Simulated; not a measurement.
# What r²SCAN and CCSD(T) cost for C3H9GeNSi

C3H9GeNSi (SMILES C[SiH](C#N)[CH2][GeH3]) has 15 atoms, and is taken here as neutral and with spin multiplicity 1. A run at the CCSD(T)/def2-SVP level (151 basis functions) finished in 1.8 min, on 2 threads of an Intel Xeon at 2.5 GHz (Skylake/Cascade Lake). Every run below took under five minutes.

Neighbour distances include: Ge–C 1.98 Å, Si–C 1.87 to 1.88 Å, C–N 1.16 Å, Ge–H 1.54 Å. Single points, run with an electronic-structure code. Each one ran with 2 threads of an Intel Xeon at 2.5 GHz (Skylake/Cascade Lake).

| Method | Basis | Energy (hartree) | Correlation energy (hartree) | Wall time | Notes |
| --- | --- | --- | --- | --- | --- |
| MP2 | def2-TZVPP (340 functions) | −2538.76916 | −1.07660 | 41 s | 18 frozen orbitals |
| CCSD(T) | def2-SVP (151 functions) | −2538.11492 | −0.98749 | 1.8 min | 18 frozen orbitals |

No ratio is drawn from the two times, since the runs differ in settings.

Another geometry was used too. Neighbour distances include: Ge–C 1.97 Å, Si–C 1.87 to 1.90 Å, C–N 1.15 Å, Ge–H 1.50 Å. Single point, run with an electronic-structure code. Settings: def2-SVP (151 functions); no search from other starts. r²SCAN-D4 took 6.3 s on 2 threads of an Intel Xeon at 2.5 GHz (Skylake/Cascade Lake). Result: energy −2540.36669 hartree, HOMO–LUMO gap 7.04 eV.

The CCSD(T)/def2-SVP run was launched with `dft run input.yaml --threads 2 --pin off --max-ram 5220MiB --events-out events.jsonl --progress --plain --runs-dir runs`.

Each time is the wall time of a single run on a shared host, where other jobs can slow it. The times of the program are those of a development build of December 2026. Unless noted, its times include a search for a lower state from other starts. The results hold for the settings shown, and need not be converged.
